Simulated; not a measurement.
# The cost of calculations on InAl7N8

The system is a crystal of composition InAl7N8. A relaxation of cell and atoms at the r²SCAN level (16 atoms, 4×4×4 k mesh) finished in 23 s, on 8 threads of an Intel Xeon Platinum 8488C (Sapphire Rapids). Every run below took under a minute.

Starting cell: 16 atoms, space group Cm, edges of 5.979, 5.979 and 6.332 Å, angles of 105.4°, 105.4° and 116.1°, 11.01 Å³ per atom. Relaxations of cell and atoms, computed with an electronic-structure code. Settings: a 4×4×4 k mesh; no spin polarisation.
- PBE (plane waves to 420 eV with PAW (an earlier set)): 8.1 s on 8 threads of an Intel Xeon 6975P-C (Granite Rapids); relaxed volume 11.24 Å³/atom, gap 3.08 eV
- PBEsol (plane waves to 420 eV with PAW (an earlier set)): 7.0 s on 8 threads of an Intel Xeon 6975P-C (Granite Rapids); relaxed volume 11.03 Å³/atom, gap 3.14 eV
- r²SCAN (plane waves to 500 eV with PAW (an earlier set)): 23 s on 8 threads of an Intel Xeon Platinum 8488C (Sapphire Rapids); relaxed volume 10.99 Å³/atom, gap 3.77 eV

No ratio to PBE is drawn for r²SCAN, since the runs differ in hardware and settings.

The r²SCAN run was launched with `dft run input.yaml --threads 8 --pin off --max-ram 24576MiB --backend cpu --events-out ev --progress --plain --runs-dir out`.

Each time is the wall time of a single run on a host shared with other jobs, which makes it rough. The times of the program are those of a development build of December 2026. Gaps are read on the k mesh, which can miss the band edges. Results belong to these settings; their convergence is not shown here.
